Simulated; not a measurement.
# The cost of calculations on GeH2BrCl3

GeH2BrCl3 has 7 atoms, and is taken here as neutral and with spin multiplicity 1. A geometry optimisation at the B3LYP/def2-SVP level (128 basis functions) finished in 46 s, on 4 threads of an Arm Neoverse V1. Every run below took under five minutes.

Neighbour distances at the start: Ge–Br 2.37 Å, Ge–Cl 2.15 Å, H–H 0.72 Å. No bond of normal length joins GeBrCl3 and H2, which come within 2.37 Å. Geometry optimisation, run with an electronic-structure code. Settings: def2-SVP (128 functions). B3LYP took 46 s on 4 threads of an Arm Neoverse V1. Result: energy −6032.20454 hartree, dipole 0.32 D.

Neighbour distances at the start: Ge–Br 2.36 Å, Ge–Cl 2.13 Å, H–H 0.71 Å. No bond of normal length joins GeBrCl3 and H2, which come within 2.41 Å. Geometry optimisation, computed with an electronic-structure code. Settings: def2-SVP (128 functions). HF took 82 s on 2 threads of an Intel Xeon Platinum 8259CL (Cascade Lake). Result: energy −6026.57697 hartree, dipole 0.35 D.

The B3LYP run was launched with `dft run input.yaml --threads 4 --pin off --max-ram 5120MiB --backend cpu --events-out ev --progress --plain --runs-dir out`.

Times are wall-clock times, each measured once on a shared host, where other jobs can slow it. The times of the program are those of a development build of December 2026. Unless noted, its times include a search for a lower state from other starts. The results hold for the settings shown, and need not be converged.
